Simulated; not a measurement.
# The cost of calculations on Mg2Ga3AlO8

The system is a periodic cell of composition Mg2Ga3AlO8. A run at the r²SCAN level (56 atoms, 1×1×1 shifted k mesh) finished in 4.4 s, on one NVIDIA H100 GPU and 4 threads of an AMD EPYC 7R13 (Zen 3). Every run below took under ten seconds.

Cell: 56 atoms, space group P1, edges of 8.298 Å, angles of 90°, 10.20 Å³ per atom. Single point with forces, populations, fields on a grid and analysis of states, run with an electronic-structure code. Settings: plane waves to 500 eV with PAW; a 1×1×1 shifted k mesh; no spin polarisation; symmetry off. r²SCAN took 4.4 s on one NVIDIA H100 GPU and 4 threads of an AMD EPYC 7R13 (Zen 3). Result: gap 5.44 eV, largest force 0.084 eV/Å.

Starting cell: 56 atoms, space group P1, edges of 8.296 Å, angles of 90°, 10.20 Å³ per atom. Relaxation of the atoms and part of the cell, computed with an electronic-structure code. Further output: populations and fields on a grid. Settings: plane waves to 420 eV with PAW; a 1×1×1 shifted k mesh; no spin polarisation; symmetry off. PBEsol took 6.1 s on one NVIDIA H100 GPU and 4 threads of an AMD EPYC 7R13 (Zen 3). Result: relaxed volume 10.20 Å³/atom, gap 4.68 eV.

The r²SCAN run was launched with `dft run in.yaml --threads 4 --pin off --max-ram 42750MiB --runs-dir r --events-out ev --progress --plain --backend cuda --devices 0, --max-vram 37GiB`.

Times are wall-clock times, each measured once on a host shared with other jobs, which makes it rough. Other jobs may have used the GPU too. The program was a development build of December 2026, and later builds may differ in speed. Gaps are read on the k mesh, which can miss the band edges. The 1×1×1 mesh is coarse, and a denser one would cost more. The results hold for the settings shown, and need not be converged.
